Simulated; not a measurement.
# Timings for C2H5F2Si: HF and r²SCAN

C2H5F2Si (SMILES C[CH+][SiH](F)F) has 10 atoms, and is taken here with a charge of +1 and with spin multiplicity 1. A run at the r²SCAN-D4/def2-SVP level (99 basis functions) needed 1.9 s, on 2 threads of an Arm Neoverse V1. Every run below took under ten seconds.

Neighbour distances include: Si–F 1.58 Å, Si–C 1.95 Å, C–C 1.40 Å, Si–H 1.43 Å. Single points, computed with an electronic-structure code. Each run used 2 threads of an Arm Neoverse V1.

| Method | Basis | Energy (hartree) | Wall time | Notes |
| --- | --- | --- | --- | --- |
| r²SCAN-D4 | def2-SVP (99 functions) | −567.68415 | 1.9 s | no search from other starts |
| HF | STO-3G (34 functions) | −559.16477 | 0.19 s |  |

No ratio is drawn from the two times, since the runs differ in settings.

The r²SCAN-D4/def2-SVP run was launched with `dft run input.yaml --threads 2 --pin off --max-ram 4350MiB --events-out events.jsonl --progress --plain --runs-dir runs`.

Each time is the wall time of a single run on a host shared with other jobs, which makes it rough. The times of the program are those of a development build of December 2026. Unless noted, its times include a search for a lower state from other starts. Results belong to these settings; their convergence is not shown here.
